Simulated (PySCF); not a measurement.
# C3H10BN at 2 levels of theory: results, times and hardware

C3H10BN (SMILES C=CC[BH2-][NH3+]) has 15 atoms, and is taken here as neutral and with spin multiplicity 1. An NMR calculation at the PBE0/pcSseg-1 level (135 basis functions) needed 31 s in PySCF, on 1 thread of an Arm Neoverse N1. Every run below took under a minute.

Neighbour distances include: C–C 1.32 to 1.49 Å, B–N 1.66 Å, B–C 1.64 Å, N–H 1.01 Å. NMR calculations, computed with PySCF 2.14.0 (with in-house routines). Settings: density fitting.

| Method | Basis | Mean C shielding (ppm) | Mean H shielding (ppm) | HOMO–LUMO gap (eV) | Wall time | Hardware | Notes |
| --- | --- | --- | --- | --- | --- | --- | --- |
| HSE06 | STO-3G (35 functions) | 156.0 | 30.27 | 8.35 | 5.4 s | 1 thread, Arm Neoverse V1 |  |
| PBE0 | pcSseg-1 (135 functions) | 87.1 | 28.54 | 6.50 | 31 s | 1 thread, Arm Neoverse N1 | also field gradients and fields on a grid |

No ratio is drawn from the two times, since the runs differ in hardware and settings.

Each time is the wall time of a single run on a shared host, where other jobs can slow it. Results belong to these settings; their convergence is not shown here.
